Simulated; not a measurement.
# C8H16F4O2Ti: results and run times by method

C8H16F4O2Ti has 31 atoms, and is taken here as neutral and with spin multiplicity 1. A run at the CCSD(T)/def2-SVP level (307 basis functions) finished in 35 s, on one NVIDIA H100 GPU and 2 threads of an AMD EPYC 7R13 (Zen 3), building on an earlier run. Every run below took under a minute.

Neighbour distances include: Ti–F 1.77 to 1.81 Å, Ti–O 2.27 Å, C–O 1.45 Å, C–C 1.53 to 1.54 Å. Single points, run with an electronic-structure code. Settings: no search from other starts. Each run used one NVIDIA H100 GPU and 2 threads of an AMD EPYC 7R13 (Zen 3).

| Method | Basis | Energy (hartree) | Correlation energy (hartree) | HOMO–LUMO gap (eV) | Wall time | Notes |
| --- | --- | --- | --- | --- | --- | --- |
| PBE-D4 | def2-SVP (307 functions) | −1712.17801 | – | 3.74 | 5.5 s | started from an earlier run |
| r²SCAN-D4 | def2-TZVP (575 functions) | −1714.00817 | – | 4.03 | 8.0 s | density fitting; started from an earlier run |
| HF | STO-3G (104 functions) | −1688.74987 | – | 19.85 | 4.1 s |  |
| PBE0-D4 | def2-SVP (307 functions) | −1712.22367 | – | 6.16 | 5.5 s | started from an earlier run |
| MP2 | def2-TZVP (575 functions) | −1711.98272 | −3.20228 | – | 7.0 s | 19 frozen orbitals; started from an earlier run |
| CCSD(T) | def2-SVP (307 functions) | −1710.39600 | −2.75205 | – | 35 s | 19 frozen orbitals; started from an earlier run |

No ratio to PBE-D4/def2-SVP is drawn for the higher levels, because of different settings or a start from an earlier run.

Another geometry was used too. Neighbour distances include: Ti–F 1.42 to 1.98 Å, Ti–O 2.16 to 2.32 Å, C–O 1.29 to 1.71 Å, C–C 1.25 to 1.61 Å. No bond of normal length joins C8H14F4O2Ti, H and H, which come within 1.42 Å. The geometry need not be a minimum. Single point, computed with an electronic-structure code. Settings: STO-3G (104 functions); no search from other starts. RPA@PBE0 (19 frozen orbitals) took 6.5 s on one NVIDIA H100 GPU and 2 threads of an AMD EPYC 7R13 (Zen 3). Result: energy −1688.85246 hartree, correlation energy −1.33090 hartree.

The CCSD(T)/def2-SVP run was launched with `dft run in.yaml --threads 2 --pin off --events-out ev --progress --plain --max-ram 32768MiB --backend cuda --devices 0, --max-vram 18GiB`.

Times are wall-clock times, each measured once on a shared host, where other jobs can slow it. Other jobs may have used the GPU too. The times of the program are those of a development build of December 2026. Results belong to these settings; their convergence is not shown here.
